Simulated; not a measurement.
Si2NH6SF at 8 levels of theory: results, times and hardware

Si2NH6SF (SMILES N[SiH2][SiH](F)S) has 11 atoms, and is taken here as neutral and with spin multiplicity 1. A run at the CCSD(T)/def2-TZVPP level (272 basis functions) finished in 3.5 min, on 4 threads of an Arm Neoverse V1. Every run below took under five minutes.

Neighbour distances include: Si–S 2.12 Å, Si–Si 2.34 Å, Si–F 1.61 Å, Si–N 1.73 Å. Single points, computed with an electronic-structure code. Each run used 4 threads of an Arm Neoverse V1.

Method     Basis                       Energy (hartree)  Correlation energy (hartree)  HOMO–LUMO gap (eV)  Dipole (D)  Wall time  Notes
PBE-D4     def2-TZVPP (272 functions)  −1134.97757       –                             4.77                2.73        3.1 s      also forces
r²SCAN-D4  def2-TZVPP (272 functions)  −1135.45861       –                             5.35                2.78        6.0 s      also forces
B3LYP-D4   def2-TZVPP (272 functions)  −1135.68698       –                             6.43                2.74        6.5 s      also forces
PBE0-D4    def2-TZVPP (272 functions)  −1135.07224       –                             6.84                –           4.1 s
ωB97X-V    def2-TZVPP (272 functions)  −1135.40482       –                             11.16               –           10 s
B2PLYP     def2-TZVPP (272 functions)  −1135.14074       –                             –                   –           7.5 s      17 frozen orbitals
MP2        def2-QZVPP (504 functions)  −1134.00861       −0.96272                      –                   –           32 s       17 frozen orbitals
CCSD(T)    def2-TZVPP (272 functions)  −1133.98482       −0.97605                      –                   –           3.5 min    17 frozen orbitals

With matching settings and hardware, r²SCAN-D4/def2-TZVPP took about 2.0 times as long as PBE-D4/def2-TZVPP, and B3LYP-D4/def2-TZVPP about 2.1 times. No ratio to PBE-D4/def2-TZVPP is drawn for the other higher levels, since the runs differ in settings.

The CCSD(T)/def2-TZVPP run was launched with:
    dft run in.yaml --threads 4 --pin off --events-out ev --progress --plain --max-ram 10444MiB

Each time is the wall time of a single run on a host shared with other jobs, which makes it rough. The program was a development build of December 2026, and later builds may differ in speed. Unless noted, its times include a search for a lower state from other starts. The results hold for the settings shown, and need not be converged.
